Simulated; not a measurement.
WHOF5 at 8 levels of theory: results, times and hardware

WHOF5 has 8 atoms, and is taken here with a charge of +1 and with spin multiplicity 2. A run at the CCSD(T)/def2-TZVPP level (256 basis functions) needed 73 s, on one NVIDIA H100 GPU and 2 threads of an AMD EPYC 7R13 (Zen 3).

Neighbour distances: W–F 1.84 to 1.85 Å, W–O 1.82 Å, O–H 0.96 Å. Single points, run with an electronic-structure code. Settings: unrestricted; core potential.

Method     Basis                       Energy (hartree)  Correlation energy (hartree)  Wall time  Hardware                                            Notes
PBE-D4     def2-TZVPP (256 functions)  −641.75293        –                             31 s       2 threads, AMD EPYC 7R13 (Zen 3)
r²SCAN-D4  def2-TZVPP (256 functions)  −642.04173        –                             67 s       2 threads, AMD EPYC 7R13 (Zen 3)
B3LYP-D4   def2-TZVPP (256 functions)  −642.22991        –                             81 s       2 threads, AMD EPYC 7R13 (Zen 3)
PBE0-D4    def2-TZVPP (256 functions)  −641.63177        –                             62 s       2 threads, AMD EPYC 7R13 (Zen 3)
ωB97M-V    def2-TZVPP (256 functions)  −641.95306        –                             7.6 min    2 threads, AMD EPYC 7R13 (Zen 3)
B2PLYP     def2-TZVPP (256 functions)  −641.76999        –                             73 s       2 threads, AMD EPYC 7R13 (Zen 3)                    6 frozen orbitals
MP2        def2-QZVPP (453 functions)  −641.23068        −2.14678                      21 s       1 × NVIDIA H100 + 2 threads, AMD EPYC 7R13 (Zen 3)  6 frozen orbitals
CCSD(T)    def2-TZVPP (256 functions)  −641.05654        −2.00209                      73 s       1 × NVIDIA H100 + 2 threads, AMD EPYC 7R13 (Zen 3)  6 frozen orbitals

No ratio to PBE-D4/def2-TZVPP is drawn for the higher levels, because of different hardware or settings or searches for a lower state.

The CCSD(T)/def2-TZVPP run was launched with:
    dft run in.yaml --threads 2 --pin off --events-out ev --progress --plain --max-ram 22528MiB --backend cuda --devices 0, --max-vram 18GiB

Times are wall-clock times, each measured once on a host shared with other jobs, which makes it rough. Other jobs may have used the GPU too. The times of the program are those of a development build of December 2026. Unless noted, its times include a search for a lower state from other starts. Results belong to these settings; their convergence is not shown here.
